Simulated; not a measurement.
# C3H7BCl2O at 11 levels of theory: results, times and hardware

C3H7BCl2O (SMILES CC(C)OB(Cl)Cl) has 14 atoms, and is taken here as neutral and with spin multiplicity 1. A run at the CCSD(T)/def2-SVP level (141 basis functions) finished in 8.0 s, on 4 threads of an Intel Xeon 6975P-C (Granite Rapids).

Neighbour distances include: B–Cl 1.75 to 1.77 Å, C–O 1.44 Å, B–O 1.33 Å, C–C 1.51 Å. Single points, run with an electronic-structure code. Each one ran with 4 threads of an Intel Xeon 6975P-C (Granite Rapids).

| Method | Basis | Energy (hartree) | Correlation energy (hartree) | HOMO–LUMO gap (eV) | Dipole (D) | Wall time | Notes |
| --- | --- | --- | --- | --- | --- | --- | --- |
| LDA | def2-TZVPP (337 functions) | −1134.36285 | – | 6.09 | – | 1.4 s |  |
| revPBE-D4 | def2-TZVPP (337 functions) | −1139.05791 | – | 6.29 | – | 2.0 s |  |
| B97M-V | def2-TZVPP (337 functions) | −1139.02240 | – | 7.16 | – | 7.5 s |  |
| r²SCAN-D4 | def2-TZVPP (337 functions) | −1139.08128 | – | 6.92 | 2.75 | 4.2 s | also forces |
| HSE06-D4 | def2-TZVPP (337 functions) | −1138.68279 | – | 7.87 | – | 3.7 s |  |
| PBE0-D4 | def2-TZVPP (337 functions) | −1138.71138 | – | 8.67 | – | 3.5 s |  |
| r²SCAN0-D4 | def2-TZVPP (337 functions) | −1139.05432 | – | 9.10 | – | 5.0 s |  |
| B2PLYP | def2-TZVPP (337 functions) | −1138.81852 | – | – | – | 6.5 s | 15 frozen orbitals |
| MP2 | def2-TZVPP (337 functions) | −1137.71339 | −1.23064 | – | – | 4.4 s | 15 frozen orbitals |
| RPA@PBE | def2-TZVPP (337 functions) | −1138.41459 | −2.00780 | – | – | 6.5 s | 15 frozen orbitals |
| CCSD(T) | def2-SVP (141 functions) | −1136.98363 | −1.05686 | – | – | 8.0 s | 15 frozen orbitals |

On like hardware and at like settings, B2PLYP/def2-TZVPP took about 4.7 times as long as LDA/def2-TZVPP, MP2/def2-TZVPP about 3.2 times and RPA@PBE/def2-TZVPP about 4.7 times. No ratio to LDA/def2-TZVPP is drawn for r²SCAN-D4/def2-TZVPP or CCSD(T)/def2-SVP, since the runs differ in settings.

The CCSD(T)/def2-SVP run was launched with `dft run in.yaml --threads 4 --pin off --events-out ev --progress --plain --max-ram 11315MiB`.

Times are wall-clock times, each measured once on a host shared with other jobs, which makes it rough. The program was a development build of December 2026, and later builds may differ in speed. Unless noted, its times include a search for a lower state from other starts. The results hold for the settings shown, and need not be converged.
